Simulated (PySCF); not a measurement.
Timings for C4H9N3SSi: B97-2 and PBE0

C4H9N3SSi (SMILES CSc1nn([SiH3])nc1C) has 18 atoms, and is taken here as neutral and with spin multiplicity 1. An NMR calculation at the PBE0/pcSseg-1 level (212 basis functions) took 28 s in PySCF, on 1 thread of an Intel Xeon 6975P-C (Granite Rapids).

Neighbour distances include: C–S 1.74 to 1.80 Å, Si–N 1.79 Å, N–N 1.33 to 1.34 Å, C–N 1.32 Å. NMR calculations, computed with PySCF 2.14.0 (with in-house routines). Settings: pcSseg-1 (212 functions); density fitting. Hardware for each run: 1 thread of an Intel Xeon 6975P-C (Granite Rapids).

Method  Mean C shielding (ppm)  Mean H shielding (ppm)  HOMO–LUMO gap (eV)  Wall time  Notes
B97-2   102.6                   28.12                   5.72                26 s
PBE0    101.9                   27.87                   5.98                28 s       continuum solvent, water

No cost ratio is given, since the runs differ in settings.

Each time is the wall time of a single run on a shared host, where other jobs can slow it. The results hold for the settings shown, and need not be converged.
